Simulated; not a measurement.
C2H4BF2: results and run times by method

C2H4BF2 (SMILES C[C+](F)BF) has 9 atoms, and is taken here with a charge of +1 and with spin multiplicity 1. A run at the r²SCAN-D4/def2-SVP level (90 basis functions) took 6.9 s, on 1 thread of an AMD EPYC (Zen 3).

Neighbour distances include: C–F 1.28 Å, B–F 1.28 Å, C–C 1.42 Å, B–C 1.64 Å. Single points, computed with an electronic-structure code. Each one ran with 1 thread of an AMD EPYC (Zen 3).

Method     Basis                    Energy (hartree)  Wall time  Notes
r²SCAN-D4  def2-SVP (90 functions)  −302.46576        6.9 s      no search from other starts
HF         STO-3G (29 functions)    −297.38447        0.73 s

No ratio is drawn from the two times, since the runs differ in settings. A busy host probably lengthened the run of r²SCAN-D4/def2-SVP.

The r²SCAN-D4/def2-SVP run was launched with:
    dft run input.yaml --threads 1 --pin off --max-ram 2610MiB --events-out events.jsonl --progress --plain --runs-dir runs

Times are wall-clock times, each measured once on a host shared with other jobs, which makes it rough. The times of the program are those of a development build of December 2026. Unless noted, its times include a search for a lower state from other starts. The results hold for the settings shown, and need not be converged.
